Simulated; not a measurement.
# TiZnH12O6F6: results and run times by method

The system is a periodic cell of composition TiZnH12O6F6. A run at the r²SCAN level (26 atoms, 3×3×3 k mesh) took 21 s, on 1 thread of an Intel Xeon 6975P-C (Granite Rapids).

Cell: 26 atoms, space group R-3, edges of 6.522 Å, angles of 95.6°, 10.51 Å³ per atom. Single points with forces, stress, populations and field gradients, run with an electronic-structure code. Settings: a 3×3×3 k mesh; no spin polarisation. Each run used 1 thread of an Intel Xeon 6975P-C (Granite Rapids).
- PBE (plane waves to 420 eV with PAW): 11 s; gap 3.25 eV, pressure 0.1 GPa, largest force 0.180 eV/Å
- r²SCAN (plane waves to 500 eV with PAW; also fields on a grid): 21 s; gap 3.64 eV, pressure −3.1 GPa, largest force 0.619 eV/Å

No ratio is drawn from the two times, since the runs differ in settings.

The r²SCAN run was launched with `dft run input.yaml --threads 1 --pin off --max-ram 2560MiB --backend cpu --events-out ev --progress --plain --runs-dir out`.

Each time is the wall time of a single run on a shared host, where other jobs can slow it. The times of the program are those of a development build of December 2026. Gaps are read on the k mesh, which can miss the band edges. The results hold for the settings shown, and need not be converged.
